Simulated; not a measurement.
How long does r²SCAN take for Ta5As4?

The system is a crystal of composition Ta5As4. A relaxation of cell and atoms at the r²SCAN level (9 atoms, 12×12×12 k mesh) needed 13 min, on 2 threads of a virtual AMD Turin (Zen 5).

Starting cell: 9 atoms, space group I4/m, edges of 7.137 Å, angles of 93.3°, 93.3° and 152.2°, 18.29 Å³ per atom. Relaxations of cell and atoms, computed with an electronic-structure code. Further output: fields on a grid. Settings: a 12×12×12 k mesh; no spin polarisation.

Method  Basis        Relaxed volume (Å³/atom)  Gap (eV)  Wall time  Hardware
PBE     PAW, 420 eV  18.73                     none      17 min     2 threads, Intel Xeon at 2.5 GHz (Skylake/Cascade Lake)
r²SCAN  PAW, 500 eV  18.52                     none      13 min     2 threads, virtual AMD Turin (Zen 5)

No ratio is drawn from the two times, since the runs differ in hardware and settings.

The r²SCAN run was launched with:
    dft run input.yaml --threads 2 --pin off --max-ram 5120MiB --backend cpu --events-out ev --progress --plain --runs-dir out

Times are wall-clock times, each measured once on a host shared with other jobs, which makes it rough. The program was a development build of December 2026, and later builds may differ in speed. The results hold for the settings shown, and need not be converged.
